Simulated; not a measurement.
# What r²SCAN and CCSD(T) cost for C4H6GeO2

C4H6GeO2 (SMILES Oc1coc[c]1[GeH3]) has 13 atoms, and is taken here as neutral and with spin multiplicity 1. A run at the CCSD(T)/def2-SVP level (146 basis functions) needed 1.9 min, on 2 threads of an Intel Xeon at 2.5 GHz (Skylake/Cascade Lake).

Neighbour distances include: Ge–C 1.94 Å, C–O 1.35 to 1.37 Å, C–C 1.38 to 1.45 Å, Ge–H 1.55 to 1.56 Å. Single points, run with an electronic-structure code. Each one ran with 2 threads of an Intel Xeon at 2.5 GHz (Skylake/Cascade Lake).
- MP2 (def2-TZVPP, 318 functions; 15 frozen orbitals): 44 s; energy −2381.48622 hartree, correlation energy −1.36541 hartree
- CCSD(T) (def2-SVP, 146 functions; 15 frozen orbitals): 1.9 min; energy −2380.70316 hartree, correlation energy −1.19891 hartree

No ratio is drawn from the two times, since the runs differ in settings.

Another geometry was used too. Neighbour distances include: Ge–C 1.93 Å, C–O 1.34 to 1.35 Å, C–C 1.36 to 1.43 Å, Ge–H 1.49 to 1.50 Å. Single point, computed with an electronic-structure code. Settings: def2-SVP (146 functions); no search from other starts. r²SCAN-D4 took 6.6 s on 2 threads of an Intel Xeon at 2.5 GHz (Skylake/Cascade Lake). Result: energy −2382.78362 hartree, HOMO–LUMO gap 4.76 eV.

The CCSD(T)/def2-SVP run was launched with `dft run input.yaml --threads 2 --pin off --max-ram 5220MiB --events-out events.jsonl --progress --plain --runs-dir runs`.

Times are wall-clock times, each measured once on a shared host, where other jobs can slow it. The program was a development build of December 2026, and later builds may differ in speed. Unless noted, its times include a search for a lower state from other starts. The results hold for the settings shown, and need not be converged.
